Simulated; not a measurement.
GaSi40C3H33O8 at 4 levels of theory: results, times and hardware

The system is a slab of composition GaSi40C3H33O8. A run at the HSE06-D3(BJ) level (85 atoms, 1×1×1 k mesh) finished in 10 s, on one NVIDIA H100 GPU and 4 threads of an AMD EPYC 7R13 (Zen 3). Every run below took under a minute.

Cell: 85 atoms, edges of 10.862, 10.862 and 24.070 Å, angles of 90°. Single points, computed with an electronic-structure code. Settings: a 1×1×1 k mesh; no spin polarisation. Hardware for each run: one NVIDIA H100 GPU and 4 threads of an AMD EPYC 7R13 (Zen 3).

Method         Basis        Gap (eV)  Largest force (eV/Å)  Wall time  Notes
PBE-D3(BJ)     PAW, 420 eV  1.32      0.287                 2.0 s      also forces
revPBE-D3(BJ)  PAW, 420 eV  1.38      0.309                 2.5 s      also forces
r²SCAN+rVV10   PAW, 500 eV  1.54      0.469                 15 s       also forces
HSE06-D3(BJ)   PAW, 420 eV  2.07      –                     10 s

No ratio to PBE-D3(BJ) is drawn for r²SCAN+rVV10 or HSE06-D3(BJ), since the runs differ in settings. From PBE-D3(BJ) to HSE06-D3(BJ) the gap goes from 1.32 to 2.07 eV.

Times are wall-clock times, each measured once on a host shared with other jobs, which makes it rough. Other jobs may have used the GPU too. The times of the program are those of a development build of December 2026. Gaps lie between the cell's highest filled and lowest empty level on the k mesh. Results belong to these settings; their convergence is not shown here.
